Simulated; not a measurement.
# The cost of calculations on C3H14InNSi

C3H14InNSi has 20 atoms, and is taken here as neutral and with spin multiplicity 1. A run at the CCSD(T)/def2-TZVPP level took 19 s, on one NVIDIA H100 GPU and 2 threads of an AMD EPYC 7R13 (Zen 3). Every run below took under a minute.

Neighbour distances include: In–N 2.47 Å, In–C 2.19 Å, Si–N 1.78 Å, Si–H 1.49 to 1.50 Å. Single points, run with an electronic-structure code. Settings: def2-TZVPP; core potential.

| Method | Energy (hartree) | Dipole (D) | Wall time | Hardware | Notes |
| --- | --- | --- | --- | --- | --- |
| LDA | −654.08292 | 3.24 | 1.9 s | 8 threads, Intel Xeon 6975P-C (Granite Rapids) | also forces |
| PBE-D4 | −656.82592 | 3.24 | 2.5 s | 8 threads, Intel Xeon 6975P-C (Granite Rapids) | also forces |
| B97M-V | −657.13915 | 3.24 | 7.9 s | 8 threads, Intel Xeon 6975P-C (Granite Rapids) | also forces |
| r²SCAN-D4 | −657.15654 | 3.28 | 4.2 s | 8 threads, Intel Xeon 6975P-C (Granite Rapids) | also forces |
| B3LYP-D4 | −657.35034 | 3.32 | 5.4 s | 8 threads, Intel Xeon 6975P-C (Granite Rapids) | also forces |
| PBE0-D4 | −656.88676 | 3.29 | 4.8 s | 8 threads, Intel Xeon 6975P-C (Granite Rapids) | also forces |
| ωB97M-V | −657.03071 | 3.30 | 9.7 s | 8 threads, Intel Xeon 6975P-C (Granite Rapids) | also forces |
| B2PLYP | −656.71557 | – | 6.7 s | 8 threads, Intel Xeon 6975P-C (Granite Rapids) |  |
| MP2 | −655.64644 | – | 6.0 s | 8 threads, Intel Xeon 6975P-C (Granite Rapids) |  |
| CCSD(T) | −655.75754 | – | 19 s | 1 × NVIDIA H100 + 2 threads, AMD EPYC 7R13 (Zen 3) |  |

On like hardware and at like settings, r²SCAN-D4 took about 1.7 times as long as PBE-D4, and ωB97M-V about 3.9 times. No ratio to PBE-D4 is drawn for B2PLYP, MP2 or CCSD(T), since the runs differ in hardware or settings.

The MP2 run was launched with `dft run input.yaml --threads 8 --pin off --max-ram 18432MiB --backend cpu --events-out ev --progress --plain --runs-dir out`.

Each time is the wall time of a single run on a shared host, where other jobs can slow it. Other jobs may have used the GPU too. The times of the program are those of a development build of December 2026. Unless noted, its times include a search for a lower state from other starts. Results belong to these settings; their convergence is not shown here.
